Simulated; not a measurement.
# The cost of calculations on Cd4TeSe3

The system is a periodic cell of composition Cd4TeSe3. A run at the HSE06 level (64 atoms, 1×1×1 shifted k mesh) took 64 s, on one NVIDIA GB200 GPU and 8 threads of an Arm Neoverse V2. Every run below took under five minutes.

Cell: 64 atoms, edges of 12.367 Å, angles of 90°, 29.55 Å³ per atom. Single point with forces, populations and analysis of states, computed with an electronic-structure code. Settings: plane waves to 420 eV with PAW; a 1×1×1 shifted k mesh; no spin polarisation; symmetry off. HSE06 took 64 s on one NVIDIA GB200 GPU and 8 threads of an Arm Neoverse V2. Result: gap 2.52 eV, largest force 0.018 eV/Å.

Starting cell: 64 atoms, space group P1, edges of 12.365 Å, angles of 90°, 29.54 Å³ per atom. Relaxation of the atoms and part of the cell, computed with an electronic-structure code. Further output: populations. Settings: plane waves to 420 eV with PAW; a 1×1×1 shifted k mesh; no spin polarisation; symmetry off. PBEsol took 7.1 s on one NVIDIA GB200 GPU and 8 threads of an Arm Neoverse V2. Result: relaxed volume 29.55 Å³/atom, gap 1.57 eV.

The HSE06 run was launched with `dft run in.yaml --threads 8 --pin off --max-ram 118750MiB --runs-dir r --events-out ev --progress --plain --backend cuda --devices 0, --max-vram 170GiB`.

Times are wall-clock times, each measured once on a shared host, where other jobs can slow it. Other jobs may have used the GPU too. The times of the program are those of a development build of December 2026. Gaps are read on the k mesh, which can miss the band edges. Results belong to these settings; their convergence is not shown here.
